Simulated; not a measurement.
# The cost of calculations on SnGeNH6Cl

SnGeNH6Cl (SMILES [NH3+][GeH-]([Cl])=[SnH2]) has 10 atoms, and is taken here as neutral and with spin multiplicity 1. A run at the r²SCAN-D4/def2-SVP level (120 basis functions) needed 1.7 s, on 2 threads of an Intel Xeon 6975P-C (Granite Rapids). Every run below took under ten seconds.

Neighbour distances include: Sn–Ge 2.76 Å, Ge–Cl 2.15 Å, Ge–N 2.23 Å, Sn–H 1.79 to 1.81 Å. Single points, run with an electronic-structure code. Each one ran with 2 threads of an Intel Xeon 6975P-C (Granite Rapids).
- r²SCAN-D4 (def2-SVP, 120 functions; no search from other starts; core potential): 1.7 s; energy −2809.46076 hartree, HOMO–LUMO gap 3.53 eV
- HF (STO-3G, 65 functions): 0.69 s; energy −8526.84865 hartree

No cost ratio is given, since the runs differ in settings.

The r²SCAN-D4/def2-SVP run was launched with `dft run input.yaml --threads 2 --pin off --max-ram 4350MiB --events-out events.jsonl --progress --plain --runs-dir runs`.

Times are wall-clock times, each measured once on a host shared with other jobs, which makes it rough. The program was a development build of December 2026, and later builds may differ in speed. Unless noted, its times include a search for a lower state from other starts. Results belong to these settings; their convergence is not shown here.
